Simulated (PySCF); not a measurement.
Tl2O2F2 at 4 levels of theory: results, times and hardware

Tl2O2F2 has 6 atoms, and is taken here as neutral and with spin multiplicity 1. A run at the B3LYP level (108 basis functions) finished in 6.2 s in PySCF, on 2 threads of an Arm Neoverse V1, building on an earlier run.

Neighbour distances: Tl–Tl 3.11 Å, Tl–F 2.00 Å, Tl–O 2.03 to 2.22 Å. Single points with forces, computed with PySCF 2.14.0. Settings: Tl def2-SVP with ECP60, O def2-SVP, F def2-SVP (108 functions); density fitting; started from an earlier run. Each one ran with 2 threads of an Arm Neoverse V1.

Method  Energy (hartree)  HOMO–LUMO gap (eV)  Wall time
M06-L   −694.99406        2.30                8.9 s
r²SCAN  −694.80966        2.26                8.4 s
B3LYP   −694.90604        3.55                6.2 s
TPSSh   −694.68611        2.90                8.2 s

No ratio to M06-L is drawn for B3LYP or TPSSh, because of a start from an earlier run.

The B3LYP run was launched with:
    OMP_NUM_THREADS=2 python run.py

Each time is the wall time of a single run on a host shared with other jobs, which makes it rough. Results belong to these settings; their convergence is not shown here.
